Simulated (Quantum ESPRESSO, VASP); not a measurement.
# PbH2: results and run times by method

The system is a crystal of composition PbH2. A relaxation of cell and atoms at the r²SCAN level (3 atoms, 9×9×5 k mesh) took 12 min in VASP, with 1 MPI rank on an Intel Xeon 6975P-C (Granite Rapids).

Starting cell: 3 atoms, space group P-6m2, edges of 3.427, 3.427 and 5.557 Å, angles of 90°, 90° and 120°, 18.84 Å³ per atom. Relaxations of cell and atoms, computed with VASP 6.6.1. Settings: plane waves to 600 eV with PAW (H, Pb_d); a 9×9×5 k mesh; no spin polarisation. Each one ran with 1 MPI rank on an Intel Xeon 6975P-C (Granite Rapids).

| Method | Relaxed volume (Å³/atom) | Gap (eV) | Wall time |
| --- | --- | --- | --- |
| TPSS | 17.61 | none | 12 min |
| r²SCAN | 17.09 | none | 12 min |

No ratio is drawn from the two times, since the runs differ in settings.

The cell is the same as at the start above. Single point with forces and stress, run with Quantum ESPRESSO 7.5. Settings: plane waves to 816 eV with SSSP 1.3 efficiency PBE; a 9×9×5 k mesh; no spin polarisation. Result: no gap, pressure 4.1 GPa.

The r²SCAN run was launched with `mpirun -np 1 vasp_std > vasp.out`.

Each time is the wall time of a single run on a host shared with other jobs, which makes it rough. The results hold for the settings shown, and need not be converged.
